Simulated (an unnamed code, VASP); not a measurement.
# Na16Br12Cl4 at 2 levels of theory: results, times and hardware

The system is an interface cell of composition Na16Br12Cl4. A run at the HSE06 level (32 atoms, 4×4×1 k mesh) took 31 s in the unnamed code, on one NVIDIA GB300 GPU and 8 threads of an Arm Neoverse V2.

Cell: 32 atoms, edges of 4.191, 4.191 and 46.526 Å, angles of 90°. Single point with forces, populations and analysis of states, run with the unnamed code. Settings: plane waves to 420 eV with PAW; a 4×4×1 k mesh; no spin polarisation. HSE06 took 31 s on one NVIDIA GB300 GPU and 8 threads of an Arm Neoverse V2. Result: gap 5.46 eV, largest force 0.010 eV/Å.

The cell is the same as above. Single point with forces and stress, computed with VASP 6.6.1. Settings: plane waves to 400 eV with PAW (Br, Cl, Na_pv); a 6×6×1 k mesh; no spin polarisation; PBEsol with 1 MPI rank on an Intel Xeon. Result: gap 4.08 eV, largest force 0.008 eV/Å.

The HSE06 run was launched with `dft run in.yaml --threads 8 --pin off --max-ram 118750MiB --runs-dir r --events-out ev --progress --plain --backend cuda --devices 0,`.

Times are wall-clock times, each measured once on a host shared with other jobs, which makes it rough. Other jobs may have used the GPU too. The times of the unnamed code are those of a development build of December 2026. Gaps lie between the cell's highest filled and lowest empty level on the k mesh. Results belong to these settings; their convergence is not shown here.
